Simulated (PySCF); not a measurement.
C6H7BrP2: results and run times by method

C6H7BrP2 (SMILES Cc1pcc(C)c(Br)p1) has 16 atoms, and is taken here as neutral and with spin multiplicity 1. An NMR calculation at the PBE0/pcSseg-1 level (226 basis functions) finished in 49 s in PySCF, on 1 thread of an Arm Neoverse V1. Every run below took under a minute.

Neighbour distances: C–Br 1.90 Å, C–P 1.73 to 1.75 Å, C–C 1.40 to 1.51 Å, C–H 1.10 Å. NMR calculations, run with PySCF 2.14.0 (with in-house routines). Settings: pcSseg-1 (226 functions); density fitting. Each one ran with 1 thread of an Arm Neoverse V1.

Method    Mean C shielding (ppm)  Mean H shielding (ppm)  HOMO–LUMO gap (eV)  Wall time  Notes
PBE0      55.8                    27.34                   4.80                49 s       continuum solvent, methanol
mPW1PW91  55.5                    27.56                   4.77                48 s

No cost ratio is given, since the runs differ in settings.

Times are wall-clock times, each measured once on a host shared with other jobs, which makes it rough. Results belong to these settings; their convergence is not shown here.
